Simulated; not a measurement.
# How long does HSE06 take for LaCuSb2?

The system is a crystal of composition LaCuSb2. A run at the HSE06 level (8 atoms, 6×6×4 k mesh) took 4.4 min, on 8 threads of an AMD EPYC 7R43 (Zen 3). Every run below took under five minutes.

Cell: 8 atoms, space group P4/nmm, edges of 4.400, 4.400 and 10.420 Å, angles of 90°, 25.22 Å³ per atom. Single points with forces, stress, DOS, populations and fields on a grid, computed with an electronic-structure code. Settings: plane waves to 420 eV with PAW; no spin polarisation.

| Method | k mesh | Gap (eV) | Pressure (GPa) | Largest force (eV/Å) | Wall time | Hardware | Notes |
| --- | --- | --- | --- | --- | --- | --- | --- |
| PBE | 8×8×4 | none | 0.0 | 0.001 | 36 s | 4 threads, Intel Xeon 6975P-C (Granite Rapids) | also bands on a path and Bader charges |
| HSE06 | 6×6×4 | none | −0.9 | 0.061 | 4.4 min | 8 threads, AMD EPYC 7R43 (Zen 3) |  |

No cost ratio is given, since the runs differ in hardware and settings.

The HSE06 run was launched with `dft run input.yaml --threads 8 --pin off --max-ram 22528MiB --backend cpu --events-out ev --progress --plain --runs-dir out`.

Times are wall-clock times, each measured once on a host shared with other jobs, which makes it rough. The times of the program are those of a development build of December 2026. Results belong to these settings; their convergence is not shown here.
